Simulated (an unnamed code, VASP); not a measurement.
# Timings for BeMo3: PBE, r²SCAN and more

The system is a crystal of composition BeMo3. A run at the r²SCAN-D4 level (8 atoms, 3×3×3 k mesh) needed 5.7 min in VASP, with 1 MPI rank on an AMD EPYC 7R43 (Zen 3).

Starting cell: 8 atoms, space group Pm-3n, edges of 4.854 Å, angles of 90°, 14.30 Å³ per atom. Relaxation of cell and atoms, computed with VASP 6.6.1. Settings: plane waves to 600 eV with PAW (Be, Mo_sv); a 4×4×4 k mesh; no spin polarisation. PBEsol took 2.7 min with 1 MPI rank on an Intel Xeon. Result: relaxed volume 13.84 Å³/atom, no gap.

The starting cell is the same as at the start above. Relaxation of cell and atoms, run with the unnamed code. Settings: plane waves to 420 eV with PAW; an 8×8×8 k mesh; no spin polarisation. PBE result: relaxed volume 14.17 Å³/atom, no gap.

Another cell: 8 atoms, space group P1, edges of 4.854 Å, angles of 90°, 14.30 Å³ per atom. Single point with forces and stress, computed with VASP 6.6.1. Settings: plane waves to 520 eV with PAW (Be, Mo_sv); a 3×3×3 k mesh; no spin polarisation. r²SCAN-D4 took 5.7 min with 1 MPI rank on an AMD EPYC 7R43 (Zen 3). Result: no gap, pressure −4.1 GPa, largest force 2.281 eV/Å.

The forces show that the atoms are well away from equilibrium. The time of r²SCAN-D4 includes a first step with PBE, which took 80 s.

Each step of the r²SCAN-D4 run was launched with `mpirun -np 1 vasp_std > vasp.out`.

Times are wall-clock times, each measured once on a host shared with other jobs, which makes it rough. The results hold for the settings shown, and need not be converged.
